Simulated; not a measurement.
# Timings for C5H5N3: HF and r²SCAN

C5H5N3 (SMILES Cc1cn(C#N)cn1) has 13 atoms, and is taken here as neutral and with spin multiplicity 1. A run at the r²SCAN-D4/def2-SVP level (137 basis functions) finished in 3.3 s, on 2 threads of an Arm Neoverse V2.

Neighbour distances: C–N 1.14 to 1.39 Å, C–C 1.36 to 1.48 Å, C–H 1.07 to 1.09 Å. Single points, computed with an electronic-structure code. Hardware for each run: 2 threads of an Arm Neoverse V2.

| Method | Basis | Energy (hartree) | HOMO–LUMO gap (eV) | Wall time | Notes |
| --- | --- | --- | --- | --- | --- |
| r²SCAN-D4 | def2-SVP (137 functions) | −357.29089 | 4.83 | 3.3 s | no search from other starts |
| HF | STO-3G (45 functions) | −351.10058 | – | 0.24 s |  |

No ratio is drawn from the two times, since the runs differ in settings.

The r²SCAN-D4/def2-SVP run was launched with `dft run input.yaml --threads 2 --pin off --max-ram 5220MiB --events-out events.jsonl --progress --plain --runs-dir runs`.

Each time is the wall time of a single run on a host shared with other jobs, which makes it rough. The program was a development build of December 2026, and later builds may differ in speed. Unless noted, its times include a search for a lower state from other starts. Results belong to these settings; their convergence is not shown here.
